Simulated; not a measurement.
# C2H5FSSe: results and run times by method

C2H5FSSe (SMILES CC(F)(S)[SeH]) has 10 atoms, and is taken here as neutral and with spin multiplicity 1. A run at the CCSD(T)/def2-TZVPP level (253 basis functions) needed 4.4 min, on 4 threads of an Arm Neoverse V2. Every run below took under five minutes.

Neighbour distances include: C–Se 1.98 Å, C–S 1.80 Å, C–F 1.38 Å, C–C 1.51 Å. Single points, computed with an electronic-structure code. Each run used 4 threads of an Arm Neoverse V2.

| Method | Basis | Energy (hartree) | Correlation energy (hartree) | HOMO–LUMO gap (eV) | Dipole (D) | Wall time | Notes |
| --- | --- | --- | --- | --- | --- | --- | --- |
| BLYP-D4 | def2-TZVPP (253 functions) | −2978.88879 | – | 4.27 | – | 2.3 s |  |
| revPBE-D4 | def2-TZVPP (253 functions) | −2978.58619 | – | 4.37 | – | 2.2 s |  |
| B97M-V | def2-TZVPP (253 functions) | −2978.31388 | – | 4.92 | – | 11 s |  |
| r²SCAN-D4 | def2-TZVPP (253 functions) | −2978.76310 | – | 4.82 | 2.31 | 6.0 s | also forces |
| BHLYP-D4 | def2-TZVPP (253 functions) | −2978.79074 | – | 8.46 | – | 4.1 s |  |
| HSE06-D4 | def2-TZVPP (253 functions) | −2978.26779 | – | 5.67 | – | 3.9 s |  |
| PBE0-D4 | def2-TZVPP (253 functions) | −2978.28136 | – | 6.45 | – | 3.8 s |  |
| B2PLYP | def2-TZVPP (253 functions) | −2978.25241 | – | – | – | 6.5 s | 17 frozen orbitals |
| MP2 | def2-QZVPP (480 functions) | −2977.01015 | −1.41693 | – | – | 27 s | 17 frozen orbitals |
| RPA@PBE | def2-TZVPP (253 functions) | −2977.12266 | −1.66491 | – | – | 6.0 s | 17 frozen orbitals |
| CCSD(T) | def2-TZVPP (253 functions) | −2976.65928 | −1.13267 | – | – | 4.4 min | 17 frozen orbitals |

At the same numerical settings on the same kind of machine, B2PLYP/def2-TZVPP took about 2.8 times as long as BLYP-D4/def2-TZVPP, RPA@PBE/def2-TZVPP about 2.6 times and CCSD(T)/def2-TZVPP about 120 times. No ratio to BLYP-D4/def2-TZVPP is drawn for r²SCAN-D4/def2-TZVPP or MP2/def2-QZVPP, since the runs differ in settings.

The CCSD(T)/def2-TZVPP run was launched with `dft run in.yaml --threads 4 --pin off --events-out ev --progress --plain --max-ram 10444MiB`.

Times are wall-clock times, each measured once on a host shared with other jobs, which makes it rough. The program was a development build of December 2026, and later builds may differ in speed. Unless noted, its times include a search for a lower state from other starts. The results hold for the settings shown, and need not be converged.
